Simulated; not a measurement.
C2H5NOS at 8 levels of theory: results, times and hardware

C2H5NOS (SMILES SC1NCO1) has 10 atoms, and is taken here as neutral and with spin multiplicity 1. A run at the CCSD(T)/def2-TZVPP level (236 basis functions) took 2.2 min, on 4 threads of an Arm Neoverse V1. Every run below took under five minutes.

Neighbour distances include: C–S 1.83 Å, C–O 1.42 to 1.43 Å, C–N 1.45 to 1.46 Å, S–H 1.34 Å. Single points, run with an electronic-structure code. Hardware for each run: 4 threads of an Arm Neoverse V1.

Method     Basis                       Energy (hartree)  Correlation energy (hartree)  HOMO–LUMO gap (eV)  Dipole (D)  Wall time  Notes
PBE-D4     def2-TZVPP (236 functions)  −607.02646        –                             4.76                0.74        2.4 s      also forces
r²SCAN-D4  def2-TZVPP (236 functions)  −607.29214        –                             5.37                0.76        4.7 s      also forces
B3LYP-D4   def2-TZVPP (236 functions)  −607.46191        –                             6.59                0.78        4.3 s      also forces
PBE0-D4    def2-TZVPP (236 functions)  −607.06599        –                             7.09                –           2.8 s
ωB97X-V    def2-TZVPP (236 functions)  −607.30989        –                             11.56               –           7.0 s
B2PLYP     def2-TZVPP (236 functions)  −607.14048        –                             –                   –           5.0 s      9 frozen orbitals
MP2        def2-QZVPP (448 functions)  −606.56719        −1.01802                      –                   –           21 s       9 frozen orbitals
CCSD(T)    def2-TZVPP (236 functions)  −606.55493        −1.02662                      –                   –           2.2 min    9 frozen orbitals

At the same numerical settings on the same kind of machine, r²SCAN-D4/def2-TZVPP took about 2.0 times as long as PBE-D4/def2-TZVPP, and B3LYP-D4/def2-TZVPP about 1.8 times. No ratio to PBE-D4/def2-TZVPP is drawn for the other higher levels, since the runs differ in settings.

The CCSD(T)/def2-TZVPP run was launched with:
    dft run in.yaml --threads 4 --pin off --events-out ev --progress --plain --max-ram 10444MiB

Times are wall-clock times, each measured once on a host shared with other jobs, which makes it rough. The program was a development build of December 2026, and later builds may differ in speed. Unless noted, its times include a search for a lower state from other starts. Results belong to these settings; their convergence is not shown here.
